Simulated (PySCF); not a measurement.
# The cost of calculations on CeN3H9

CeN3H9 has 13 atoms, and is taken here with a charge of +2 and with spin multiplicity 1. A run at the CAM-B3LYP level (118 basis functions) needed 11 s in PySCF, on 2 threads of an Arm Neoverse V1, building on an earlier run. Every run below took under a minute.

Neighbour distances: Ce–N 2.75 Å, N–H 1.03 Å. Single points with forces, run with PySCF 2.14.0. Settings: Ce lcecp-0-SVP with ECP48, N def2-SVP, H def2-SVP (118 functions); density fitting; 2 f electrons in the core, outside the multiplicity; started from an earlier run. Each run used 2 threads of an Arm Neoverse V1.

| Method | Energy (hartree) | HOMO–LUMO gap (eV) | Wall time |
| --- | --- | --- | --- |
| HF | −194.41495 | 14.43 | 3.6 s |
| CAM-B3LYP | −195.68742 | 10.40 | 11 s |

No ratio is drawn from the two times, because of a start from an earlier run.

The CAM-B3LYP run was launched with `OMP_NUM_THREADS=2 python run.py`.

Times are wall-clock times, each measured once on a host shared with other jobs, which makes it rough. The results hold for the settings shown, and need not be converged.
